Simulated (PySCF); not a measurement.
# The cost of calculations on C2CeN2

C2CeN2 has 5 atoms, and is taken here with a charge of +1 and with spin multiplicity 1. A run at the PBE0 level (89 basis functions) needed 3.3 s in PySCF, on 2 threads of an Arm Neoverse V1, building on an earlier run. Every run below took under ten seconds.

Neighbour distances: Ce–N 2.22 Å, Ce–C 3.42 Å, C–N 1.20 Å. Single points with forces, run with PySCF 2.14.0. Settings: Ce lcecp-1-SVP with ECP47, N def2-SVP, C def2-SVP (89 functions); density fitting; one f electron in the core, outside the multiplicity; started from an earlier run. Each one ran with 2 threads of an Arm Neoverse V1.
- BLYP: 4.0 s; energy −217.47836 hartree, HOMO–LUMO gap 2.20 eV
- PBE: 3.8 s; energy −217.33369 hartree, HOMO–LUMO gap 2.30 eV
- PBE0: 3.3 s; energy −217.31083 hartree, HOMO–LUMO gap 4.62 eV
- TPSSh: 4.6 s; energy −217.55092 hartree, HOMO–LUMO gap 3.60 eV

No ratio to PBE is drawn for PBE0 or TPSSh, because of a start from an earlier run.

The PBE0 run was launched with `OMP_NUM_THREADS=2 python run.py`.

Times are wall-clock times, each measured once on a shared host, where other jobs can slow it. Results belong to these settings; their convergence is not shown here.
